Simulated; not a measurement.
# How long does r²SCAN take for AgSn3?

The system is a crystal of composition AgSn3. A relaxation of cell and atoms at the r²SCAN level (4 atoms, 10×10×10 k mesh) took 2.3 min, on 1 thread of an Intel Xeon Platinum 8488C (Sapphire Rapids).

Starting cell: 4 atoms, space group Pm-3m, edges of 4.619, 4.619 and 4.618 Å, angles of 90°, 24.63 Å³ per atom. Relaxation of cell and atoms, computed with an electronic-structure code. Further output: fields on a grid. Settings: plane waves to 500 eV with PAW; a 10×10×10 k mesh; no spin polarisation. r²SCAN took 2.3 min on 1 thread of an Intel Xeon Platinum 8488C (Sapphire Rapids). Result: relaxed volume 24.87 Å³/atom, no gap.

Starting cell: 4 atoms, space group Pm-3m, edges of 4.663 Å, angles of 90°, 25.34 Å³ per atom. Relaxation of cell and atoms, run with an electronic-structure code. Settings: plane waves to 420 eV with PAW; a 10×10×10 k mesh; no spin polarisation. PBE took 37 s on 1 thread of an Intel Xeon Platinum 8259CL (Cascade Lake). Result: relaxed volume 25.48 Å³/atom, no gap.

The r²SCAN run was launched with `dft run input.yaml --threads 1 --pin off --max-ram 2560MiB --backend cpu --events-out ev --progress --plain --runs-dir out`.

Each time is the wall time of a single run on a host shared with other jobs, which makes it rough. The times of the program are those of a development build of December 2026. Results belong to these settings; their convergence is not shown here.
